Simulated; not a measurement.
# Timings for ZnBr2: PBE and r²SCAN

The system is a crystal of composition ZnBr2. A relaxation of cell and atoms at the r²SCAN level (6 atoms, 4×4×2 k mesh) took 2.4 min, on 1 thread of an Arm Neoverse V2.

Starting cell: 6 atoms, space group P4/nmm, edges of 4.916, 4.916 and 7.500 Å, angles of 90°, 30.20 Å³ per atom. Relaxations of cell and atoms, run with an electronic-structure code. Settings: a 4×4×2 k mesh; no spin polarisation.

| Method | Basis | Relaxed volume (Å³/atom) | Gap (eV) | Wall time | Hardware |
| --- | --- | --- | --- | --- | --- |
| PBE | PAW, 420 eV | 27.07 | 0.08 | 84 s | 1 thread, AMD EPYC 7R43 (Zen 3) |
| r²SCAN | PAW, 500 eV | 25.56 | 0.47 | 2.4 min | 1 thread, Arm Neoverse V2 |

No ratio is drawn from the two times, since the runs differ in hardware and settings.

The r²SCAN run was launched with `dft run input.yaml --threads 1 --pin off --max-ram 3072MiB --backend cpu --events-out ev --progress --plain --runs-dir out`.

Each time is the wall time of a single run on a host shared with other jobs, which makes it rough. The program was a development build of December 2026, and later builds may differ in speed. Gaps are read on the k mesh, which can miss the band edges. Results belong to these settings; their convergence is not shown here.
